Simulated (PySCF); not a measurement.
# How long does PBE0 take for C8H18BN?

C8H18BN (SMILES C[N+]1(C)[BH2-]C(C2CC2)CC1) has 28 atoms, and is taken here as neutral and with spin multiplicity 1. An NMR calculation at the PBE0/pcSseg-1 level (260 basis functions) finished in 2.2 min in PySCF, on 1 thread of an Arm Neoverse N1. Every run below took under five minutes.

Neighbour distances include: C–N 1.47 to 1.49 Å, B–N 1.66 Å, C–C 1.50 to 1.55 Å, B–C 1.64 Å. NMR calculations, run with PySCF 2.14.0 (with in-house routines). Settings: pcSseg-1 (260 functions); density fitting. Hardware for each run: 1 thread of an Arm Neoverse N1.
- PBE0 (continuum solvent, dimethylsulfoxide): 2.2 min; mean C shielding 151.5 ppm, mean H shielding 29.62 ppm, HOMO–LUMO gap 8.28 eV
- WP04: 2.1 min; mean C shielding 137.8 ppm, mean H shielding 30.05 ppm, HOMO–LUMO gap 7.25 eV

No cost ratio is given, since the runs differ in settings.

Each time is the wall time of a single run on a shared host, where other jobs can slow it. Results belong to these settings; their convergence is not shown here.
